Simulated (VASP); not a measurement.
# How long does r²SCAN take for CsBa3?

The system is a crystal of composition CsBa3. A run at the r²SCAN-D4 level (4 atoms, 4×4×4 k mesh) took 4.2 min in VASP, with 1 MPI rank on an Intel Xeon.

Cell: 4 atoms, space group Fm-3m, edges of 7.384 Å, angles of 60°, 71.17 Å³ per atom. Single points, computed with VASP 6.6.1. Settings: no spin polarisation.

| Method | Basis | k mesh | Gap (eV) | Pressure (GPa) | Wall time | Hardware | Notes |
| --- | --- | --- | --- | --- | --- | --- | --- |
| PBE | PAW (Ba_sv, Cs_sv), 520 eV | 8×8×8 | none | 0.0 | 11 min | 1 MPI rank, Intel Xeon Platinum 8259CL (Cascade Lake) | also fields on a grid |
| PBEsol | PAW (Ba_sv, Cs_sv), 500 eV | 8×8×8 | none | −0.5 | 4.0 min | 1 MPI rank, Intel Xeon |  |
| r²SCAN-D4 | PAW (Ba_sv, Cs_sv), 550 eV | 4×4×4 | none | 0.2 | 4.2 min | 1 MPI rank, Intel Xeon |  |

No ratio to PBE is drawn for r²SCAN-D4, since the runs differ in hardware and settings. The time of r²SCAN-D4 includes a first step with PBE, which took 58 s.

Starting cell: 4 atoms, space group Fm-3m, edges of 7.382 Å, angles of 60°, 71.12 Å³ per atom. Relaxation of cell and atoms, computed with VASP 6.6.1. Settings: plane waves to 550 eV with PAW (Ba_sv, Cs_sv); a 4×4×4 k mesh; no spin polarisation. r²SCAN took 15 min with 1 MPI rank on an Intel Xeon. Result: relaxed volume 74.94 Å³/atom, no gap.

The time of r²SCAN includes a first relaxation with PBE, which took 2.4 min.

Each step of the r²SCAN-D4 run was launched with `mpirun -np 1 vasp_std > vasp.out`.

Each time is the wall time of a single run on a shared host, where other jobs can slow it. Results belong to these settings; their convergence is not shown here.
